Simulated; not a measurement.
# The cost of calculations on GaAlSnH2F2

GaAlSnH2F2 (SMILES [F][Al]([F])[SnH2][Ga]) has 7 atoms, and is taken here as neutral and with spin multiplicity 1. A run at the CCSD(T)/def2-SVP level (114 basis functions) needed 12 s, on 2 threads of an Intel Xeon 6975P-C (Granite Rapids). Every run below took under a minute.

Neighbour distances: Ga–Sn 3.18 Å, Al–Sn 2.70 Å, Al–F 1.66 to 1.74 Å, Sn–H 1.88 Å. Single points, computed with an electronic-structure code. Settings: core potential. Each one ran with 2 threads of an Intel Xeon 6975P-C (Granite Rapids).
- PBE0 (def2-TZVPD, 251 functions; also forces): 8.7 s; energy −2582.19243 hartree, HOMO–LUMO gap 4.46 eV, dipole 2.02 D
- MP2 (def2-TZVPP, 230 functions; 20 frozen orbitals): 6.3 s; energy −2579.93345 hartree, correlation energy −1.11944 hartree
- CCSD(T) (def2-SVP, 114 functions; 20 frozen orbitals): 12 s; energy −2578.99893 hartree, correlation energy −0.78397 hartree

No ratio to PBE0/def2-TZVPD is drawn for MP2/def2-TZVPP or CCSD(T)/def2-SVP, since the runs differ in settings.

The CCSD(T)/def2-SVP run was launched with `dft run input.yaml --threads 2 --pin off --max-ram 4350MiB --events-out events.jsonl --progress --plain --runs-dir runs`.

Times are wall-clock times, each measured once on a shared host, where other jobs can slow it. The program was a development build of December 2026, and later builds may differ in speed. Unless noted, its times include a search for a lower state from other starts. The results hold for the settings shown, and need not be converged.
